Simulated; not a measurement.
CHOTe: results and run times by method

CHOTe has 4 atoms, and is taken here as neutral and with spin multiplicity 2. A run at the CCSD(T)/def2-TZVPP level (126 basis functions) finished in 83 s, on 2 threads of an Arm Neoverse V2. Every run below took under five minutes.

Neighbour distances: C–Te 2.14 Å, C–O 1.19 Å, C–H 1.11 Å. Single points, run with an electronic-structure code. Settings: def2-TZVPP (126 functions); unrestricted; core potential. Hardware for each run: 2 threads of an Arm Neoverse V2.

Method     Energy (hartree)  Correlation energy (hartree)  Wall time  Notes
PBE-D4     −381.83937        –                             4.1 s
r²SCAN-D4  −382.01252        –                             9.5 s
B3LYP-D4   −382.05935        –                             6.0 s
PBE0-D4    −381.84945        –                             7.0 s
ωB97M-V    −381.89950        –                             28 s
CCSD(T)    −381.16844        −0.83290                      83 s       6 frozen orbitals

No ratio to PBE-D4 is drawn for the higher levels, because of different settings or searches for a lower state.

The CCSD(T) run was launched with:
    dft run in.yaml --threads 2 --pin off --events-out ev --progress --plain --max-ram 4352MiB

Times are wall-clock times, each measured once on a shared host, where other jobs can slow it. The program was a development build of December 2026, and later builds may differ in speed. Unless noted, its times include a search for a lower state from other starts. Results belong to these settings; their convergence is not shown here.
